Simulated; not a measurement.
# What PBE and r²SCAN cost for VGaTe2O8

The system is a periodic cell of composition VGaTe2O8. A run at the r²SCAN level (48 atoms, 3×4×2 k mesh) needed 2.5 min, on 4 threads of an Arm Neoverse V1. Every run below took under ten minutes.

Starting cell: 48 atoms, space group P2_1/c, edges of 7.920, 4.917 and 17.759 Å, angles of 90°, 112.6° and 90°, 13.30 Å³ per atom. Relaxation of the atoms, computed with an electronic-structure code. Further output: populations and field gradients. Settings: plane waves to 420 eV with PAW; a 3×4×2 k mesh; no spin polarisation. PBE took 7.2 min on 4 threads of an Arm Neoverse V1. Result: gap 2.72 eV.

Cell: 48 atoms, space group P2_1/c, edges of 7.920, 4.917 and 17.759 Å, angles of 90°, 112.6° and 90°, 13.30 Å³ per atom. Single point with forces, stress, populations and field gradients, run with an electronic-structure code. Settings: plane waves to 500 eV with PAW; a 3×4×2 k mesh; no spin polarisation. r²SCAN took 2.5 min on 4 threads of an Arm Neoverse V1. Result: gap 3.00 eV, pressure −3.4 GPa, largest force 0.789 eV/Å.

The forces show that the atoms are well away from equilibrium.

The r²SCAN run was launched with `dft run input.yaml --threads 4 --pin off --max-ram 8192MiB --backend cpu --events-out ev --progress --plain --runs-dir out`.

Times are wall-clock times, each measured once on a host shared with other jobs, which makes it rough. The times of the program are those of a development build of December 2026. Gaps are read on the k mesh, which can miss the band edges. The results hold for the settings shown, and need not be converged.
